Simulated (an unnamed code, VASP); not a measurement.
# How long does HSE06 take for Pb8Se8?

The system is a slab of composition Pb8Se8. A run at the HSE06 level (16 atoms, 4×4×1 k mesh) took 22 s in the unnamed code, on one NVIDIA GB200 GPU and 8 threads of an Arm Neoverse V2.

Cell: 16 atoms, edges of 4.313, 4.313 and 34.350 Å, angles of 90°. Single points with forces, populations and analysis of states, run with the unnamed code. Settings: a 4×4×1 k mesh; no spin polarisation. Each one ran with one NVIDIA GB200 GPU and 8 threads of an Arm Neoverse V2.
- r²SCAN (plane waves to 500 eV with PAW): 2.9 s; gap 0.95 eV, largest force 0.106 eV/Å
- HSE06 (plane waves to 420 eV with PAW): 22 s; gap 1.09 eV, largest force 0.118 eV/Å

No ratio is drawn from the two times, since the runs differ in settings.

The cell is the same as above. Single points with forces and stress, run with VASP 6.6.1. Settings: plane waves to 520 eV with PAW (Pb_d, Se); no spin polarisation.
- PBEsol (6×6×1 mesh): gap 0.64 eV, largest force 0.036 eV/Å
- r²SCAN (4×4×1 mesh; also fields on a grid): gap 0.95 eV, largest force 0.114 eV/Å

The HSE06 run was launched with `dft run in.yaml --threads 8 --pin off --max-ram 118750MiB --runs-dir r --events-out ev --progress --plain --backend cuda --devices 0, --max-vram 170GiB`.

Times are wall-clock times, each measured once on a host shared with other jobs, which makes it rough. Other jobs may have used the GPU too. The unnamed code was a development build of December 2026, and later builds may differ in speed. Gaps lie between the cell's highest filled and lowest empty level on the k mesh. The results hold for the settings shown, and need not be converged.
